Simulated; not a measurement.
# What HF and r²SCAN cost for Al2Sn2H6

Al2Sn2H6 has 10 atoms, and is taken here as neutral and with spin multiplicity 1. A run at the r²SCAN-D4/def2-SVP level (118 basis functions) finished in 3.3 s, on 2 threads of an Arm Neoverse V1. Every run below took under ten seconds.

Neighbour distances include: Sn–Sn 2.99 Å, Al–Sn 2.53 Å, Al–Al 2.60 Å, Sn–H 1.80 Å. Single points, run with an electronic-structure code. Each run used 2 threads of an Arm Neoverse V1.

| Method | Basis | Energy (hartree) | Wall time | Notes |
| --- | --- | --- | --- | --- |
| r²SCAN-D4 | def2-SVP (118 functions) | −916.95928 | 3.3 s | no search from other starts; core potential |
| HF | STO-3G (78 functions) | −12407.93796 | 1.9 s |  |

No cost ratio is given, since the runs differ in settings.

The r²SCAN-D4/def2-SVP run was launched with `dft run input.yaml --threads 2 --pin off --max-ram 4350MiB --events-out events.jsonl --progress --plain --runs-dir runs`.

Times are wall-clock times, each measured once on a shared host, where other jobs can slow it. The program was a development build of December 2026, and later builds may differ in speed. Unless noted, its times include a search for a lower state from other starts. Results belong to these settings; their convergence is not shown here.
